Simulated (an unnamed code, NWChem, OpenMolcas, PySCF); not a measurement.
Si2H5O: results and run times by method

Si2H5O (SMILES O[SiH][SiH3]) has 8 atoms, and is taken here as neutral and with spin multiplicity 2. A run at the CCSD(T)/def2-SVPD level (111 basis functions) took 86 s in the unnamed code, on 1 thread of an Arm Neoverse V2.

Neighbour distances: Si–Si 2.34 Å, Si–O 1.66 Å, Si–H 1.49 Å, O–H 0.96 Å. Single points, computed with the unnamed code. Settings: def2-SVPD (111 functions); unrestricted. Each one ran with 1 thread of an Arm Neoverse V2.

Method     Energy (hartree)  Correlation energy (hartree)  Wall time  Notes
PBE        −656.57636        –                             12 s
SVWN5      −654.07103        –                             6.3 s
r²SCAN     −656.87356        –                             24 s
HF         −655.40008        –                             4.5 s
B3LYP      −657.00837        –                             13 s
CAM-B3LYP  −656.94556        –                             18 s
PBE0       −656.63700        –                             14 s
MP2        −655.79170        −0.39162                      4.8 s      11 frozen orbitals
CCSD(T)    −655.84872        −0.44864                      86 s       11 frozen orbitals

No ratio to PBE is drawn for the higher levels, because of different settings or searches for a lower state. MP2 gives 87 % of the correlation energy of CCSD(T).

The geometry is the same as above. Single points, run with PySCF 2.14.0. Settings: def2-SVPD (111 functions); unrestricted. Each run used 1 thread of an Arm Neoverse V1.

Method   Energy (hartree)  Correlation energy (hartree)  Dipole (D)  Notes
PBE      −656.57636        –                             1.13
r²SCAN   −656.87355        –                             1.16
B3LYP    −657.00837        –                             1.17
CCSD(T)  −655.84872        −0.44864                      –           11 frozen orbitals

The geometry is the same as above. Single points, run with OpenMolcas 26.06. Settings: def2-SVPD (111 functions); unrestricted. Hardware for each run: 1 thread of an Arm Neoverse V1.

Method  Energy (hartree)  Dipole (D)  Notes
PBE     −656.57635        1.13        also forces
r²SCAN  −656.87358        1.16
HF      −655.40008        1.27        also forces
PBE0    −656.63700        1.16        also forces

At the same numerical settings on the same kind of machine, PBE0 took about as long as PBE. No ratio to PBE is drawn for r²SCAN, since the runs differ in settings.

The geometry is the same as above. Single points with forces, computed with NWChem 7.3.0. Settings: def2-SVPD (111 functions); unrestricted. Hardware for each run: 1 thread of an Intel Xeon Platinum 8488C (Sapphire Rapids).

Method  Energy (hartree)  Correlation energy (hartree)  Dipole (D)  Notes
PBE     −656.57636        –                             –
HF      −655.40008        –                             1.27
PBE0    −656.63700        –                             1.16
MP2     −655.79170        −0.39162                      –           11 frozen orbitals

With matching settings and hardware, PBE0 took about as long as PBE. No ratio to PBE is drawn for MP2, since the runs differ in settings.

The CCSD(T) (unnamed code) run was launched with:
    dft run molecule.yaml --threads 1 --pin off --max-ram 3480MiB --events-out events.jsonl --progress --plain --runs-dir runs

Each time is the wall time of a single run on a shared host, where other jobs can slow it. The unnamed code was a development build of December 2026, and later builds may differ in speed. Unless noted, its times include a search for a lower state from other starts. The results hold for the settings shown, and need not be converged.
